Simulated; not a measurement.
# C4H7OP at 2 levels of theory: results, times and hardware

C4H7OP (SMILES C#CC[PH](C)=O) has 13 atoms, and is taken here as neutral and with spin multiplicity 1. A run at the r²SCAN-D4/def2-SVP level (123 basis functions) needed 1.9 s, on 2 threads of an Intel Xeon at 2.7 GHz.

Neighbour distances include: P–O 1.46 Å, C–P 1.82 to 1.84 Å, C–C 1.20 to 1.44 Å, P–H 1.40 Å. Single points, run with an electronic-structure code. Each one ran with 2 threads of an Intel Xeon at 2.7 GHz.

| Method | Basis | Energy (hartree) | Wall time | Notes |
| --- | --- | --- | --- | --- |
| r²SCAN-D4 | def2-SVP (123 functions) | −572.71562 | 1.9 s | no search from other starts |
| HF | STO-3G (41 functions) | −564.24668 | 0.29 s |  |

No cost ratio is given, since the runs differ in settings.

The r²SCAN-D4/def2-SVP run was launched with `dft run input.yaml --threads 2 --pin off --max-ram 4350MiB --events-out events.jsonl --progress --plain --runs-dir runs`.

Times are wall-clock times, each measured once on a shared host, where other jobs can slow it. The times of the program are those of a development build of December 2026. Unless noted, its times include a search for a lower state from other starts. The results hold for the settings shown, and need not be converged.
